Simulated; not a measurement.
How long does CCSD(T) take for TcOF4?

TcOF4 has 6 atoms, and is taken here with a charge of −1 and with spin multiplicity 1. A run at the CCSD(T)/def2-SVPD level (149 basis functions) finished in 64 s, on 4 threads of an Arm Neoverse V2, building on an earlier run. Every run below took under five minutes.

Neighbour distances: Tc–F 1.91 Å, Tc–O 1.62 Å. Single points, computed with an electronic-structure code. Settings: no search from other starts. Each one ran with 4 threads of an Arm Neoverse V2.

Method     Basis                       Energy (hartree)  Correlation energy (hartree)  HOMO–LUMO gap (eV)  Wall time  Notes
PBE-D4     def2-TZVPD (240 functions)  −555.48900        –                             1.14                2.2 s      core potential; started from an earlier run
revPBE-D4  def2-TZVPD (240 functions)  −555.81109        –                             1.15                2.2 s      core potential; started from an earlier run
r²SCAN-D4  def2-TZVPD (240 functions)  −555.73805        –                             1.50                3.9 s      core potential; started from an earlier run
HF         STO-3G (52 functions)       −4629.14553       –                             13.52               0.25 s
BHLYP-D4   def2-TZVPD (240 functions)  −555.54342        –                             7.16                3.8 s      core potential; started from an earlier run
LC-ωPBE    def2-TZVPD (240 functions)  −555.62196        –                             9.39                2.8 s      core potential; started from an earlier run
ωB97M-V    def2-TZVPD (240 functions)  −555.66450        –                             8.69                10 s       core potential; started from an earlier run
MP2        def2-TZVPD (240 functions)  −554.86504        −1.80866                      –                   4.7 s      5 frozen orbitals; core potential; started from an earlier run
RPA@PBE    def2-TZVPD (240 functions)  −555.51757        −2.59172                      –                   7.5 s      5 frozen orbitals; core potential; started from an earlier run
CCSD(T)    def2-SVPD (149 functions)   −553.93605        −1.47179                      –                   64 s       5 frozen orbitals; core potential; started from an earlier run

No ratio to PBE-D4/def2-TZVPD is drawn for the higher levels, because of different settings or a start from an earlier run. The highest filled level lies above zero in at least one run, where the extra charge is then held only by the finite basis.

The CCSD(T)/def2-SVPD run was launched with:
    dft run in.yaml --threads 4 --pin off --events-out ev --progress --plain --max-ram 3916MiB

Each time is the wall time of a single run on a shared host, where other jobs can slow it. The program was a development build of December 2026, and later builds may differ in speed. Results belong to these settings; their convergence is not shown here.
